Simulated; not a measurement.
# How long does CCSD(T) take for C5H9BrO?

C5H9BrO (SMILES CC1CC(Br)CO1) has 16 atoms, and is taken here as neutral and with spin multiplicity 1. A run at the CCSD(T)/def2-SVP level (161 basis functions) finished in 3.9 min, on 2 threads of an Arm Neoverse N1. Every run below took under five minutes.

Neighbour distances: C–Br 1.96 Å, C–O 1.40 to 1.42 Å, C–C 1.51 to 1.55 Å, C–H 1.10 to 1.11 Å. Single points, computed with an electronic-structure code. Each one ran with 2 threads of an Arm Neoverse N1.
- MP2 (def2-TZVPP, 360 functions; 15 frozen orbitals): 46 s; energy −2843.31707 hartree, correlation energy −1.36411 hartree
- CCSD(T) (def2-SVP, 161 functions; 15 frozen orbitals): 3.9 min; energy −2842.54187 hartree, correlation energy −1.20803 hartree

No ratio is drawn from the two times, since the runs differ in settings.

Another geometry was used too. Neighbour distances: C–Br 1.96 Å, C–O 1.40 to 1.43 Å, C–C 1.52 to 1.54 Å, C–H 1.09 to 1.10 Å. Single point, run with an electronic-structure code. Settings: def2-SVP (161 functions); no search from other starts. r²SCAN-D4 took 9.3 s on 2 threads of an Arm Neoverse N1. Result: energy −2844.64715 hartree, HOMO–LUMO gap 5.23 eV.

The CCSD(T)/def2-SVP run was launched with `dft run input.yaml --threads 2 --pin off --max-ram 5220MiB --events-out events.jsonl --progress --plain --runs-dir runs`.

Times are wall-clock times, each measured once on a shared host, where other jobs can slow it. The program was a development build of December 2026, and later builds may differ in speed. Unless noted, its times include a search for a lower state from other starts. The results hold for the settings shown, and need not be converged.
